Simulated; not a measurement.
How long does HSE06 take for UTaC2?

The system is a crystal of composition UTaC2. A run at the HSE06 level (4 atoms, 6×6×6 k mesh) finished in 2.1 min, on 4 threads of an Intel Xeon Platinum 8488C (Sapphire Rapids), building on an earlier run. Every run below took under five minutes.

Cell: 4 atoms, space group R-3m, edges of 6.060 Å, angles of 31.9°, 13.82 Å³ per atom. Single points with forces, stress and populations, computed with an electronic-structure code. Settings: plane waves to 420 eV with PAW; a 6×6×6 k mesh; spin-polarised. Each run used 4 threads of an Intel Xeon Platinum 8488C (Sapphire Rapids).

Method  Gap (eV)  Pressure (GPa)  Largest force (eV/Å)  Net moment (μB)  Wall time  Notes
PBE     none      −14.5           0.894                 1.00             4.1 s      also fields on a grid
HSE06   none      −15.6           0.775                 1.78             2.1 min    started from an earlier run; also DOS

No cost ratio is given, since the runs differ in settings. The forces show that the atoms are well away from equilibrium.

The HSE06 run was launched with:
    dft run input.yaml --threads 4 --pin off --max-ram 6144MiB --backend cpu --events-out ev --progress --plain --runs-dir out

Each time is the wall time of a single run on a host shared with other jobs, which makes it rough. The times of the program are those of a development build of December 2026. With spin, its times can include a search for a lower state. Some runs may not have reached the lowest state. Results belong to these settings; their convergence is not shown here.
